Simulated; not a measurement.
# C2H3LiO at 6 levels of theory: results, times and hardware

C2H3LiO has 7 atoms, and is taken here as neutral and with spin multiplicity 1. A run at the CCSD(T)/def2-TZVPP level (154 basis functions) finished in 19 s, on 2 threads of an Arm Neoverse V2. Every run below took under a minute.

Neighbour distances include: C–C 1.22 Å, Li–O 1.89 Å, Li–C 1.95 Å, O–H 0.96 to 0.98 Å. Single points, run with an electronic-structure code. Settings: def2-TZVPP (154 functions). Each run used 2 threads of an Arm Neoverse V2.
- PBE-D4: 1.2 s; energy −160.57668 hartree
- r²SCAN-D4: 2.8 s; energy −160.69131 hartree
- B3LYP-D4: 1.6 s; energy −160.80393 hartree
- PBE0-D4: 1.6 s; energy −160.58402 hartree, HOMO–LUMO gap 5.88 eV
- ωB97M-V: 6.0 s; energy −160.72085 hartree
- CCSD(T) (3 frozen orbitals): 19 s; energy −160.47205 hartree, correlation energy −0.65309 hartree

On like hardware and at like settings, r²SCAN-D4 took about 2.3 times as long as PBE-D4, ωB97M-V about 5.0 times and CCSD(T) about 16 times.

The CCSD(T) run was launched with `dft run in.yaml --threads 2 --pin off --events-out ev --progress --plain --max-ram 4352MiB`.

Each time is the wall time of a single run on a host shared with other jobs, which makes it rough. The program was a development build of December 2026, and later builds may differ in speed. Unless noted, its times include a search for a lower state from other starts. Results belong to these settings; their convergence is not shown here.
